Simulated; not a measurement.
# Timings for CH10BNSi2: LDA, CCSD(T) and more

CH10BNSi2 (SMILES BN(C)[SiH2][SiH3]) has 15 atoms, and is taken here as neutral and with spin multiplicity 1. A run at the CCSD(T)/def2-TZVPP level (317 basis functions) finished in 18 min, on 4 threads of an Arm Neoverse V1.

Neighbour distances include: Si–Si 2.34 Å, Si–N 1.76 Å, C–N 1.46 Å, B–N 1.39 Å. Single points, run with an electronic-structure code. Each one ran with 4 threads of an Arm Neoverse V1.

| Method | Basis | Energy (hartree) | Correlation energy (hartree) | HOMO–LUMO gap (eV) | Dipole (D) | Wall time | Notes |
| --- | --- | --- | --- | --- | --- | --- | --- |
| LDA | def2-TZVPP (317 functions) | −699.30820 | – | 5.56 | – | 1.9 s |  |
| revPBE-D4 | def2-TZVPP (317 functions) | −702.67635 | – | 5.72 | – | 3.2 s |  |
| B97M-V | def2-TZVPP (317 functions) | −702.66021 | – | 6.23 | – | 14 s |  |
| r²SCAN-D4 | def2-TZVPP (317 functions) | −702.67556 | – | 6.25 | 1.38 | 7.0 s | also forces |
| HSE06-D4 | def2-TZVPP (317 functions) | −702.39169 | – | 7.07 | – | 5.5 s |  |
| PBE0-D4 | def2-TZVPP (317 functions) | −702.41381 | – | 7.85 | – | 4.6 s |  |
| r²SCANh-D4 | def2-TZVPP (317 functions) | −702.66894 | – | 7.04 | – | 8.0 s |  |
| B2PLYP | def2-TZVPP (317 functions) | −702.44753 | – | – | – | 8.5 s | 13 frozen orbitals |
| MP2 | def2-QZVPP (611 functions) | −701.61520 | −0.79613 | – | – | 40 s | 13 frozen orbitals |
| RPA@PBE | def2-TZVPP (317 functions) | −702.08015 | −1.35157 | – | – | 8.5 s | 13 frozen orbitals |
| CCSD(T) | def2-TZVPP (317 functions) | −701.64311 | −0.84814 | – | – | 18 min | 13 frozen orbitals |

With matching settings and hardware, B2PLYP/def2-TZVPP took about 4.5 times as long as LDA/def2-TZVPP, RPA@PBE/def2-TZVPP about 4.5 times and CCSD(T)/def2-TZVPP about 560 times. No ratio to LDA/def2-TZVPP is drawn for r²SCAN-D4/def2-TZVPP or MP2/def2-QZVPP, since the runs differ in settings.

The CCSD(T)/def2-TZVPP run was launched with `dft run in.yaml --threads 4 --pin off --events-out ev --progress --plain --max-ram 10444MiB`.

Times are wall-clock times, each measured once on a shared host, where other jobs can slow it. The times of the program are those of a development build of December 2026. Unless noted, its times include a search for a lower state from other starts. The results hold for the settings shown, and need not be converged.
